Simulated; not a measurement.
C2H9BFGaSeSi: results and run times by method

C2H9BFGaSeSi has 16 atoms, and is taken here with a charge of −1 and with spin multiplicity 2. A run at the ωB97X-V/aug-cc-pVDZ level (272 basis functions) finished in 22 s, on one NVIDIA H100 GPU and 2 threads of an AMD EPYC 7R13 (Zen 3).

Neighbour distances include: Ga–Se 2.50 Å, Si–Se 2.30 Å, B–Se 2.14 Å, Ga–C 2.29 Å. Single point with forces, computed with an electronic-structure code. Settings: aug-cc-pVDZ (272 functions); unrestricted. ωB97X-V took 22 s on one NVIDIA H100 GPU and 2 threads of an AMD EPYC 7R13 (Zen 3). Result: energy −4821.70184 hartree.

Another geometry was used too. Neighbour distances include: Ga–Se 2.35 Å, Si–Se 2.43 Å, B–Se 2.02 Å, Ga–C 2.37 Å. The geometry need not be a minimum. Single point with forces, run with an electronic-structure code. Settings: cc-pVDZ (173 functions); unrestricted. ωB97X took 2.0 min on 2 threads of an AMD EPYC 7R13 (Zen 3). Result: energy −4821.65437 hartree.

The ωB97X-V/aug-cc-pVDZ run was launched with:
    dft run in.yaml --threads 2 --pin off --events-out ev --progress --plain --max-ram 32768MiB --backend cuda --devices 0, --max-vram 18GiB

Times are wall-clock times, each measured once on a shared host, where other jobs can slow it. Other jobs may have used the GPU too. The program was a development build of December 2026, and later builds may differ in speed. Unless noted, its times include a search for a lower state from other starts. Results belong to these settings; their convergence is not shown here.
